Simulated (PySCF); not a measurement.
# The cost of calculations on HoH2

HoH2 has 3 atoms, and is taken here with a charge of +1 and with spin multiplicity 1. A run at the M06-L level (43 basis functions) needed 1.3 s in PySCF, on 2 threads of an Intel Xeon Platinum 8375C (Ice Lake), building on an earlier run. Every run below took under ten seconds.

Neighbour distances: Ho–H 1.90 Å. Single points with forces, computed with PySCF 2.14.0. Settings: Ho lcecp-1-SVP with ECP56, H def2-SVP (43 functions); density fitting; 10 f electrons in the core, outside the multiplicity; started from an earlier run. Each run used 2 threads of an Intel Xeon Platinum 8375C (Ice Lake).

| Method | Energy (hartree) | HOMO–LUMO gap (eV) | Wall time |
| --- | --- | --- | --- |
| M06-L | −38.54292 | 4.03 | 1.3 s |
| HF | −38.10182 | 10.24 | 0.40 s |

No ratio is drawn from the two times, because of a start from an earlier run.

The M06-L run was launched with `OMP_NUM_THREADS=2 python run.py`.

Times are wall-clock times, each measured once on a host shared with other jobs, which makes it rough. Results belong to these settings; their convergence is not shown here.
